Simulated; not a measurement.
# Au4Si2 at 7 levels of theory: results, times and hardware

Au4Si2 has 6 atoms, and is taken here with a charge of −1 and with spin multiplicity 2. A run at the RPA@PBE/def2-TZVPD level (258 basis functions) took 31 s, on 4 threads of an Arm Neoverse V1, building on an earlier run. Every run below took under a minute.

Neighbour distances: Au–Au 2.61 to 3.40 Å, Au–Si 2.47 to 2.49 Å, Si–Si 2.33 Å. Single points, computed with an electronic-structure code. Settings: def2-TZVPD (258 functions); unrestricted; no search from other starts; core potential; started from an earlier run. Each run used 4 threads of an Arm Neoverse V1.

| Method | Energy (hartree) | Correlation energy (hartree) | Wall time | Notes |
| --- | --- | --- | --- | --- |
| PBE-D4 | −1122.04511 | – | 13 s | also forces |
| r²SCAN-D4 | −1122.32639 | – | 32 s |  |
| HF | −1117.12264 | – | 18 s |  |
| PBE0-D4 | −1121.87575 | – | 34 s |  |
| r²SCAN0-D4 | −1122.05339 | – | 52 s |  |
| MP2 | −1119.18732 | −2.06469 | 28 s | 10 frozen orbitals |
| RPA@PBE | −1119.66028 | −2.67460 | 31 s | 10 frozen orbitals |

No ratio to PBE-D4 is drawn for the higher levels, since the runs differ in settings.

The RPA@PBE run was launched with `dft run in.yaml --threads 4 --pin off --events-out ev --progress --plain --max-ram 4787MiB`.

Each time is the wall time of a single run on a shared host, where other jobs can slow it. The program was a development build of December 2026, and later builds may differ in speed. Results belong to these settings; their convergence is not shown here.
